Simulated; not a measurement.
# How long does r²SCAN take for CHAlNNa?

CHAlNNa (SMILES [CH]1=[N+]2[Na-][Al]12) has 5 atoms, and is taken here as neutral and with spin multiplicity 3, which need not be its ground state. A run at the r²SCAN-D4/def2-SVP level (66 basis functions) needed 7.5 s, on 1 thread of an Intel Xeon at 2.5 GHz (Skylake/Cascade Lake). Every run below took under ten seconds.

Neighbour distances include: Na–Al 2.78 Å, Al–N 1.89 Å, Al–C 2.04 Å, Na–N 2.39 Å. Single points, computed with an electronic-structure code. Settings: unrestricted. Each one ran with 1 thread of an Intel Xeon at 2.5 GHz (Skylake/Cascade Lake).

| Method | Basis | Energy (hartree) | Wall time | Notes |
| --- | --- | --- | --- | --- |
| r²SCAN-D4 | def2-SVP (66 functions) | −497.76968 | 7.5 s | no search from other starts |
| HF | STO-3G (29 functions) | −490.38432 | 1.3 s |  |

No cost ratio is given, since the runs differ in settings.

The r²SCAN-D4/def2-SVP run was launched with `dft run input.yaml --threads 1 --pin off --max-ram 2610MiB --events-out events.jsonl --progress --plain --runs-dir runs`.

Times are wall-clock times, each measured once on a shared host, where other jobs can slow it. The times of the program are those of a development build of December 2026. Unless noted, its times include a search for a lower state from other starts. The results hold for the settings shown, and need not be converged.
